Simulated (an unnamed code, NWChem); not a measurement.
# C2H4InN at 13 levels of theory: results, times and hardware

C2H4InN (SMILES [InH2][C]1=NC1) has 8 atoms, and is taken here as neutral and with spin multiplicity 1. A run at the CCSD(T)/def2-TZVPP level (199 basis functions) took 2.3 min in the unnamed code, on 2 threads of an Arm Neoverse V1.

Neighbour distances include: In–C 2.14 Å, C–N 1.26 to 1.50 Å, C–C 1.47 Å, In–H 1.71 Å. Single points, computed with the unnamed code. Settings: core potential. Each run used 2 threads of an Arm Neoverse V1.

| Method | Basis | Energy (hartree) | Correlation energy (hartree) | HOMO–LUMO gap (eV) | Dipole (D) | Wall time | Notes |
| --- | --- | --- | --- | --- | --- | --- | --- |
| LDA | def2-TZVPP (199 functions) | −321.94811 | – | 2.86 | – | 1.6 s |  |
| revPBE-D4 | def2-TZVPP (199 functions) | −323.48047 | – | 3.00 | – | 2.8 s |  |
| B97M-V | def2-TZVPP (199 functions) | −323.44539 | – | 3.22 | – | 15 s |  |
| r²SCAN-D4 | def2-TZVPP (199 functions) | −323.43799 | – | 3.43 | 2.51 | 6.5 s | also forces |
| HSE06-D4 | def2-TZVPP (199 functions) | −323.28019 | – | 4.10 | – | 4.4 s |  |
| PBE0-D4 | def2-TZVPP (199 functions) | −323.28933 | – | 4.86 | – | 3.8 s |  |
| r²SCANh-D4 | def2-TZVPP (199 functions) | −323.41623 | – | 4.12 | – | 7.0 s |  |
| B2PLYP | def2-TZVPP (199 functions) | −323.11611 | – | – | – | 7.5 s | 7 frozen orbitals |
| MP2 | def2-QZVPP (373 functions) | −322.69682 | −1.02715 | – | – | 23 s | 7 frozen orbitals |
| RPA@PBE | def2-TZVPP (199 functions) | −322.85775 | −1.24704 | – | – | 7.5 s | 7 frozen orbitals |
| CCSD(T) | def2-TZVPP (199 functions) | −322.51943 | −0.85700 | – | – | 2.3 min | 7 frozen orbitals |

On like hardware and at like settings, B2PLYP/def2-TZVPP took about 4.8 times as long as LDA/def2-TZVPP, RPA@PBE/def2-TZVPP about 4.8 times and CCSD(T)/def2-TZVPP about 91 times. No ratio to LDA/def2-TZVPP is drawn for r²SCAN-D4/def2-TZVPP or MP2/def2-QZVPP, since the runs differ in settings.

Another geometry was used too. Neighbour distances include: In–C 2.17 Å, C–N 1.26 to 1.48 Å, C–C 1.47 Å, In–H 1.72 to 1.73 Å. Single points with forces, run with NWChem 7.3.0. Settings: def2-TZVP (167 functions); core potential. Each one ran with 1 thread of an Intel Xeon Platinum 8488C (Sapphire Rapids).

| Method | Energy (hartree) | HOMO–LUMO gap (eV) | Dipole (D) |
| --- | --- | --- | --- |
| BP86 | −323.56207 | 2.80 | 2.09 |
| TPSSh | −323.38669 | 3.75 | 2.16 |

The CCSD(T)/def2-TZVPP run was launched with `dft run in.yaml --threads 2 --pin off --events-out ev --progress --plain --max-ram 4352MiB`.

Each time is the wall time of a single run on a shared host, where other jobs can slow it. The unnamed code was a development build of December 2026, and later builds may differ in speed. Unless noted, its times include a search for a lower state from other starts. Results belong to these settings; their convergence is not shown here.
